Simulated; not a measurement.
What PBE and r²SCAN cost for Li4ZrZn3

The system is a crystal of composition Li4ZrZn3. A run at the r²SCAN level (8 atoms, 8×8×4 k mesh) took 61 s, on 1 thread of an Arm Neoverse V2. Every run below took under five minutes.

Cell: 8 atoms, space group P4mm, edges of 4.206, 4.206 and 7.779 Å, angles of 90°, 17.20 Å³ per atom. Single points with forces and stress, computed with an electronic-structure code. Settings: no spin polarisation. Hardware for each run: 1 thread of an Arm Neoverse V2.

Method  Basis        k mesh  Gap (eV)  Pressure (GPa)  Largest force (eV/Å)  Wall time
PBE     PAW, 420 eV  6×6×4   none      0.0             0.069                 18 s
r²SCAN  PAW, 500 eV  8×8×4   none      −1.0            0.174                 61 s

No cost ratio is given, since the runs differ in settings.

The r²SCAN run was launched with:
    dft run input.yaml --threads 1 --pin off --max-ram 2560MiB --backend cpu --events-out ev --progress --plain --runs-dir out

Each time is the wall time of a single run on a host shared with other jobs, which makes it rough. The times of the program are those of a development build of December 2026. The results hold for the settings shown, and need not be converged.
